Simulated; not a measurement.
# What PBE and CCSD(T) cost for Sn2H4O2

Sn2H4O2 has 8 atoms, and is taken here as neutral and with spin multiplicity 1. A run at the CCSD(T)/def2-TZVP level (186 basis functions) finished in 1.7 min, on 4 threads of an Arm Neoverse V2, building on an earlier run. Every run below took under five minutes.

Neighbour distances: Sn–Sn 2.98 Å, Sn–O 2.02 Å, Sn–H 1.72 Å. Single points, computed with an electronic-structure code. Settings: def2-TZVP (186 functions); no search from other starts; core potential; started from an earlier run. Each run used 4 threads of an Arm Neoverse V2.

| Method | Energy (hartree) | Correlation energy (hartree) | HOMO–LUMO gap (eV) | Wall time | Notes |
| --- | --- | --- | --- | --- | --- |
| LDA | −579.76480 | – | 4.04 | 1.0 s |  |
| PBE-D4 | −581.37355 | – | 4.20 | 1.6 s |  |
| r²SCAN-D4 | −581.62482 | – | 4.80 | 3.8 s | also forces |
| HF | −578.82288 | – | 12.70 | 1.3 s |  |
| B3LYP-D4 | −581.68977 | – | 5.93 | 2.4 s |  |
| BHLYP-D4 | −581.31666 | – | 8.54 | 2.5 s |  |
| PBE0-D4 | −581.38211 | – | 6.43 | 2.5 s |  |
| RPA@PBE | −580.38751 | −1.64964 | – | 4.4 s | 10 frozen orbitals |
| CCSD(T) | −579.98239 | −1.15950 | – | 1.7 min | 10 frozen orbitals |

No ratio to PBE-D4 is drawn for the higher levels, because of different settings or a start from an earlier run.

The CCSD(T) run was launched with `dft run in.yaml --threads 4 --pin off --events-out ev --progress --plain --max-ram 3916MiB`.

Times are wall-clock times, each measured once on a host shared with other jobs, which makes it rough. The times of the program are those of a development build of December 2026. The results hold for the settings shown, and need not be converged.
